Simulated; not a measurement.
# Timings for Cs3Tl3N2: PBE and r²SCAN

The system is a crystal of composition Cs3Tl3N2. A run at the r²SCAN level (8 atoms, 6×6×4 k mesh) needed 2.9 min, on 1 thread of an Arm Neoverse V1. Every run below took under five minutes.

Cell: 8 atoms, space group Pmmm, edges of 5.711, 5.848 and 13.389 Å, angles of 90°, 55.89 Å³ per atom. Single points with forces and stress, run with an electronic-structure code. Settings: no spin polarisation. Each one ran with 1 thread of an Arm Neoverse V1.

| Method | Basis | k mesh | Gap (eV) | Pressure (GPa) | Largest force (eV/Å) | Wall time |
| --- | --- | --- | --- | --- | --- | --- |
| PBE | PAW, 420 eV | 4×4×2 | none | 0.0 | 0.057 | 28 s |
| r²SCAN | PAW, 500 eV | 6×6×4 | none | −0.5 | 1.119 | 2.9 min |

No ratio is drawn from the two times, since the runs differ in settings.

The r²SCAN run was launched with `dft run input.yaml --threads 1 --pin off --max-ram 2560MiB --backend cpu --events-out ev --progress --plain --runs-dir out`.

Times are wall-clock times, each measured once on a shared host, where other jobs can slow it. The program was a development build of December 2026, and later builds may differ in speed. The results hold for the settings shown, and need not be converged.
